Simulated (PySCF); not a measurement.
# What OPBE and B3LYP cost for C7H8O2

C7H8O2 (SMILES O=C1OCC=C1C1CC1) has 17 atoms, and is taken here as neutral and with spin multiplicity 1. An NMR calculation at the B3LYP/pcSseg-1 level (193 basis functions) took 28 s in PySCF, on 1 thread of an Arm Neoverse V1.

Neighbour distances: C–O 1.20 to 1.41 Å, C–C 1.34 to 1.51 Å, C–H 1.07 to 1.10 Å. NMR calculations, computed with PySCF 2.14.0 (with in-house routines). Settings: density fitting.

| Method | Basis | Mean C shielding (ppm) | Mean H shielding (ppm) | HOMO–LUMO gap (eV) | Wall time | Hardware | Notes |
| --- | --- | --- | --- | --- | --- | --- | --- |
| OPBE | 6-311G** (210 functions) | 112.2 | 29.25 | 4.22 | 48 s | 1 thread, Arm Neoverse V2 | also field gradients and a triplet excitation |
| B3LYP | pcSseg-1 (193 functions) | 98.1 | 29.16 | 5.85 | 28 s | 1 thread, Arm Neoverse V1 |  |
| HSE06 | pcSseg-1 (193 functions) | 102.9 | 29.02 | 5.49 | 61 s | 1 thread, Arm Neoverse V1 | also field gradients |
| PBE0 | pcSseg-1 (193 functions) | 103.7 | 29.01 | 6.26 | 25 s | 1 thread, Arm Neoverse V2 | also field gradients |

No ratio to OPBE/6-311G** is drawn for B3LYP/pcSseg-1, HSE06/pcSseg-1 or PBE0/pcSseg-1, since the runs differ in hardware or settings.

Each time is the wall time of a single run on a host shared with other jobs, which makes it rough. The results hold for the settings shown, and need not be converged.
